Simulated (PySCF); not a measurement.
# What RPA@PBE and G₀W₀@PBE0 cost for GeBrClF2

The system is GeBrClF2 in a periodic box. A run at the G₀W₀@PBE0 level (5 atoms, 1×1×1 k mesh) took 77 s in PySCF, on 2 threads of an Arm Neoverse V1, building on an earlier run. Every run below took under five minutes.

Cell: 5 atoms, edges of 12.000, 13.000 and 12.000 Å, angles of 90°. Single points, computed with PySCF 2.14.0. Settings: Gaussian basis 6-31g* (all-electron); a 1×1×1 k mesh; no spin polarisation; integrals read from an earlier run. Each one ran with 2 threads of an Arm Neoverse V1.
- RPA@PBE (25 frozen bands; time includes a second solve with a finite-size correction): 77 s; correlation energy −7.434 eV/atom
- G₀W₀@PBE0 (25 frozen bands): 77 s; gap 11.85 eV

No ratio is drawn from the two times, because of a start from an earlier run. The 11.85 eV of G₀W₀@PBE0 is a quasiparticle gap; its starting point has 7.34 eV.

The G₀W₀@PBE0 run was launched with `OMP_NUM_THREADS=2 python -u run.py > log`.

Each time is the wall time of a single run on a shared host, where other jobs can slow it. Gaps lie between the cell's highest filled and lowest empty level on the k mesh. Results belong to these settings; their convergence is not shown here.
